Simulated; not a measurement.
# K2O2 at 3 levels of theory: results, times and hardware

K2O2 has 4 atoms, and is taken here as neutral and with spin multiplicity 3, which need not be its ground state. A run at the PBE0-D4/def2-TZVPD level (152 basis functions) took 1.9 s, on 4 threads of an AMD EPYC 9B45 (Zen 5).

Neighbour distances: K–K 4.82 Å, K–O 2.49 to 2.53 Å, O–O 1.40 Å. Single points, run with an electronic-structure code. Settings: def2-TZVPD (152 functions); unrestricted; no search from other starts. Each one ran with 4 threads of an AMD EPYC 9B45 (Zen 5).

| Method | Energy (hartree) | Wall time | Notes |
| --- | --- | --- | --- |
| PBE-D4 | −1349.72352 | 1.1 s | started from an earlier run |
| r²SCAN-D4 | −1350.15640 | 2.4 s | started from an earlier run |
| PBE0-D4 | −1349.79752 | 1.9 s |  |

No ratio to PBE-D4 is drawn for r²SCAN-D4 or PBE0-D4, because of different settings or a start from an earlier run.

The PBE0-D4 run was launched with `dft run in.yaml --threads 4 --pin off --events-out ev --progress --plain --max-ram 3916MiB`.

Each time is the wall time of a single run on a shared host, where other jobs can slow it. The program was a development build of December 2026, and later builds may differ in speed. The results hold for the settings shown, and need not be converged.
